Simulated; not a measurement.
# The cost of calculations on Si12C11O

The system is a supercell of composition Si12C11O with a charge of +2 per cell. A run at the HSE06 level (24 atoms, 1×1×1 shifted k mesh) finished in 4.3 s, on one NVIDIA H100 GPU and 5 threads of an AMD EPYC 7R13 (Zen 3).

Cell: 24 atoms, edges of 6.162, 6.162 and 9.242 Å, angles of 60°, 10.34 Å³ per atom. Single points with forces, populations and analysis of states, computed with an electronic-structure code. Settings: a 1×1×1 shifted k mesh; no spin polarisation; symmetry off.
- r²SCAN (plane waves to 500 eV with PAW): 4.7 s on 5 threads of an AMD EPYC 7R13 (Zen 3); gap 2.10 eV, largest force 0.076 eV/Å
- HSE06 (plane waves to 420 eV with PAW): 4.3 s on one NVIDIA H100 GPU and 5 threads of an AMD EPYC 7R13 (Zen 3); gap 2.79 eV, largest force 0.073 eV/Å

No ratio is drawn from the two times, since the runs differ in hardware and settings.

The HSE06 run was launched with `dft run in.yaml --threads 5 --pin off --max-ram 38950MiB --runs-dir r --events-out ev --progress --plain --backend cuda --devices 0, --max-vram 37GiB`.

Each time is the wall time of a single run on a host shared with other jobs, which makes it rough. Other jobs may have used the GPU too. The times of the program are those of a development build of December 2026. Gaps lie between the cell's highest filled and lowest empty level on the k mesh. The 1×1×1 mesh is coarse, and a denser one would cost more. Results belong to these settings; their convergence is not shown here.
